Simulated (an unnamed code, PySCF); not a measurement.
C2H6Sn at 15 levels of theory: results, times and hardware

C2H6Sn has 9 atoms, and is taken here as neutral and with spin multiplicity 1. A run at the CCSD(T)/def2-TZVPP level (196 basis functions) finished in 45 s in the unnamed code, on 4 threads of an Arm Neoverse V1, building on an earlier run.

Neighbour distances: Sn–C 2.13 Å, C–C 1.33 Å, Sn–H 1.71 Å, C–H 1.09 Å. Single points, run with the unnamed code. Settings: no search from other starts; core potential; started from an earlier run. Hardware for each run: 4 threads of an Arm Neoverse V1.

Method        Basis                       Energy (hartree)  Correlation energy (hartree)  HOMO–LUMO gap (eV)  Wall time  Notes
LDA           def2-TZVP (148 functions)   −292.97231        –                             5.25                0.60 s
PBE-D4        def2-TZVP (148 functions)   −293.97032        –                             5.32                0.95 s
B97M-V        def2-TZVP (148 functions)   −294.09485        –                             5.76                4.1 s
r²SCAN-D4     def2-TZVP (148 functions)   −294.11545        –                             5.75                1.9 s
HF            def2-TZVP (148 functions)   −292.54979        –                             12.89               0.55 s
CAM-B3LYP-D4  def2-TZVP (148 functions)   −294.02823        –                             9.83                1.4 s
r²SCANh-D4    def2-TZVP (148 functions)   −294.10100        –                             6.52                2.2 s
ωB97M-V       def2-TZVP (148 functions)   −293.98555        –                             11.63               4.0 s
PBE-QIDH      def2-TZVP (148 functions)   −293.77463        –                             –                   2.2 s      6 frozen orbitals
MP2           def2-TZVP (148 functions)   −293.19693        −0.64714                      –                   1.0 s      6 frozen orbitals
RPA@PBE       def2-TZVP (148 functions)   −293.53976        −1.03052                      –                   2.2 s      6 frozen orbitals
CCSD(T)       def2-TZVPP (196 functions)  −293.27266        −0.72132                      –                   45 s       6 frozen orbitals

No ratio to PBE-D4/def2-TZVP is drawn for the higher levels, because of different settings or a start from an earlier run.

Neighbour distances at the start: Sn–C 2.13 Å, C–C 1.32 Å, Sn–H 1.66 Å, C–H 1.08 Å. Geometry optimisations, run with the unnamed code. Settings: def2-TZVP (148 functions); no search from other starts; core potential.

Method     Energy (hartree)  HOMO–LUMO gap (eV)  Dipole (D)  Wall time  Hardware
r²SCAN-D4  −294.11545        5.75                0.67        8.5 s      4 threads, Arm Neoverse V1
PBE0-D4    −293.99557        7.62                0.64        71 s       2 threads, Intel Xeon Platinum 8259CL (Cascade Lake)

No ratio is drawn from the two times, since the runs differ in hardware.

Another geometry was used too. Neighbour distances: Sn–C 2.12 Å, C–C 1.33 Å, Sn–H 1.71 Å, C–H 1.09 Å. Single points with forces, run with PySCF 2.14.0. Settings: def2-SVPD (120 functions); core potential. Each run used 1 thread of an Intel Xeon at 2.5 GHz (Skylake/Cascade Lake).

Method     Energy (hartree)  HOMO–LUMO gap (eV)  Dipole (D)
BP86       −294.11404        5.49                0.66
CAM-B3LYP  −293.92819        10.07               0.60

The CCSD(T)/def2-TZVPP run was launched with:
    dft run in.yaml --threads 4 --pin off --events-out ev --progress --plain --max-ram 3916MiB

Each time is the wall time of a single run on a shared host, where other jobs can slow it. The times of the unnamed code are those of a development build of December 2026. The results hold for the settings shown, and need not be converged.
